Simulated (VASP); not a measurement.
# What RPBE and r²SCAN cost for NaZr2AgF11

The system is a crystal of composition NaZr2AgF11. A run at the r²SCAN level (15 atoms, 5×5×4 k mesh) needed 41 min in VASP, with 1 MPI rank on an Intel Xeon.

Cell: 15 atoms, space group C2/m, edges of 5.739, 5.739 and 7.881 Å, angles of 69.2°, 69.2° and 73.1°, 14.85 Å³ per atom. Single point with forces and stress, computed with VASP 6.6.1. Settings: plane waves to 660 eV with PAW (Ag, F, Na_pv, Zr_sv); a 5×5×4 k mesh; no spin polarisation. r²SCAN took 41 min with 1 MPI rank on an Intel Xeon. Result: no gap, pressure 1.4 GPa, largest force 1.868 eV/Å.

The forces show that the atoms are well away from equilibrium. The time of r²SCAN includes a first step with PBE, which took 16 min.

Another cell: 15 atoms, space group C2/m, edges of 5.683, 5.683 and 7.819 Å, angles of 69.2°, 69.2° and 73.1°, 14.45 Å³ per atom. Single point with forces, stress and fields on a grid, run with VASP 6.6.1. Settings: plane waves to 600 eV with PAW (Ag, F, Na_pv, Zr_sv); a 5×5×4 k mesh; no spin polarisation. RPBE took 13 min with 1 MPI rank on an Intel Xeon. Result: no gap, pressure 11.2 GPa, largest force 2.404 eV/Å.

The forces show that the atoms are well away from equilibrium.

Each step of the r²SCAN run was launched with `mpirun -np 1 vasp_std > vasp.out`.

Each time is the wall time of a single run on a host shared with other jobs, which makes it rough. The results hold for the settings shown, and need not be converged.
